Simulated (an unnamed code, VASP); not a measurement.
# How long does PBE0 take for LuOs2Si2?

The system is a crystal of composition LuOs2Si2. A run at the PBE0 level (5 atoms, 3×3×3 k mesh) finished in 9.0 min in VASP, with 1 MPI rank on an Intel Xeon 6975P-C (Granite Rapids).

Starting cell: 5 atoms, space group I4/mmm, edges of 5.911 Å, angles of 140.7°, 140.7° and 56.7°, 16.41 Å³ per atom. Relaxations of cell and atoms, run with the unnamed code. Settings: an 8×8×8 k mesh; no spin polarisation.
- PBE (plane waves to 420 eV with PAW): relaxed volume 16.52 Å³/atom, no gap
- PBEsol (plane waves to 420 eV with PAW): relaxed volume 16.08 Å³/atom, no gap
- r²SCAN (plane waves to 500 eV with PAW): relaxed volume 16.28 Å³/atom, no gap

No ratio to PBE is drawn for r²SCAN, since the runs differ in hardware and settings.

Another cell: 5 atoms, space group I4/mmm, edges of 4.109, 4.109 and 5.680 Å, angles of 68.8°, 68.8° and 90°, 16.48 Å³ per atom. Single point with forces, stress and fields on a grid, computed with VASP 6.6.1. Settings: plane waves to 520 eV with PAW (Lu, Os, Si); a 3×3×3 k mesh; no spin polarisation. PBE0 (PRECFOCK = Fast) took 9.0 min with 1 MPI rank on an Intel Xeon 6975P-C (Granite Rapids). Result: no gap, pressure −2.0 GPa, largest force 0.546 eV/Å.

The forces show that the atoms are well away from equilibrium. The time of PBE0 includes a first step with PBE, which took 9.8 s.

Each step of the PBE0 run was launched with `mpirun -np 1 vasp_std > vasp.out`.

Each time is the wall time of a single run on a shared host, where other jobs can slow it. The unnamed code was a development build of December 2026. The 3×3×3 mesh is coarse, and a denser one would cost more. The results hold for the settings shown, and need not be converged.
